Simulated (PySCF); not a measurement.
# What B97-2 and PBE0 cost for C2H7PSeSi

C2H7PSeSi (SMILES [SiH3]C1C[PH]1=[Se]) has 12 atoms, and is taken here as neutral and with spin multiplicity 1. An NMR calculation at the PBE0/pcSseg-1 level (158 basis functions) finished in 25 s in PySCF, on 1 thread of an Arm Neoverse V1. Every run below took under a minute.

Neighbour distances include: P–Se 2.08 Å, C–P 1.81 to 1.82 Å, Si–C 1.89 Å, C–C 1.54 Å. NMR calculations, computed with PySCF 2.14.0 (with in-house routines). Settings: pcSseg-1 (158 functions); density fitting. Each run used 1 thread of an Arm Neoverse V1.

| Method | Mean C shielding (ppm) | Mean H shielding (ppm) | HOMO–LUMO gap (eV) | Wall time | Notes |
| --- | --- | --- | --- | --- | --- |
| B97-2 | 173.2 | 28.93 | 5.49 | 16 s |  |
| PBE0 | 173.9 | 28.79 | 5.77 | 25 s | also field gradients and fields on a grid |

No ratio is drawn from the two times, since the runs differ in settings.

Each time is the wall time of a single run on a shared host, where other jobs can slow it. The results hold for the settings shown, and need not be converged.
